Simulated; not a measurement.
# The cost of calculations on C4H4BrF3

C4H4BrF3 (SMILES CC(F)=CC(F)(F)Br) has 12 atoms, and is taken here as neutral and with spin multiplicity 1. A run at the r²SCAN-D4/def2-SVP level (150 basis functions) needed 2.4 s, on 4 threads of an Arm Neoverse V1.

Neighbour distances: C–Br 2.01 Å, C–F 1.34 Å, C–C 1.33 to 1.48 Å, C–H 1.08 to 1.09 Å. Single points, computed with an electronic-structure code. Each run used 4 threads of an Arm Neoverse V1.
- r²SCAN-D4 (def2-SVP, 150 functions; no search from other starts): 2.4 s; energy −3027.61697 hartree
- HF (STO-3G, 57 functions): 0.28 s; energy −2990.70291 hartree

No cost ratio is given, since the runs differ in settings.

The r²SCAN-D4/def2-SVP run was launched with `dft run input.yaml --threads 4 --pin off --max-ram 7830MiB --events-out events.jsonl --progress --plain --runs-dir runs`.

Each time is the wall time of a single run on a host shared with other jobs, which makes it rough. The times of the program are those of a development build of December 2026. Unless noted, its times include a search for a lower state from other starts. Results belong to these settings; their convergence is not shown here.
